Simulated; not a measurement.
# What PBE and CCSD(T) cost for CH3OSi

CH3OSi (SMILES C1O[SiH-]1) has 6 atoms, and is taken here with a charge of −1 and with spin multiplicity 1. A run at the CCSD(T)/def2-TZVPPD level (176 basis functions) needed 20 s, on 2 threads of an Arm Neoverse V2. Every run below took under a minute.

Neighbour distances include: Si–O 1.77 Å, Si–C 1.89 Å, C–O 1.42 Å, Si–H 1.57 Å. Single points, computed with an electronic-structure code. Settings: def2-TZVPPD (176 functions). Each one ran with 2 threads of an Arm Neoverse V2.
- PBE-D4: 1.3 s; energy −404.40037 hartree
- r²SCAN-D4: 2.5 s; energy −404.58477 hartree
- B3LYP-D4: 2.0 s; energy −404.70526 hartree
- PBE0-D4: 1.6 s; energy −404.42438 hartree, HOMO–LUMO gap 4.48 eV
- ωB97M-V: 6.5 s; energy −404.61091 hartree
- CCSD(T) (7 frozen orbitals): 20 s; energy −404.01068 hartree, correlation energy −0.59002 hartree

At the same numerical settings on the same kind of machine, r²SCAN-D4 took about 1.9 times as long as PBE-D4, ωB97M-V about 5.0 times and CCSD(T) about 15 times.

The CCSD(T) run was launched with `dft run in.yaml --threads 2 --pin off --events-out ev --progress --plain --max-ram 4352MiB`.

Each time is the wall time of a single run on a host shared with other jobs, which makes it rough. The program was a development build of December 2026, and later builds may differ in speed. Unless noted, its times include a search for a lower state from other starts. The results hold for the settings shown, and need not be converged.
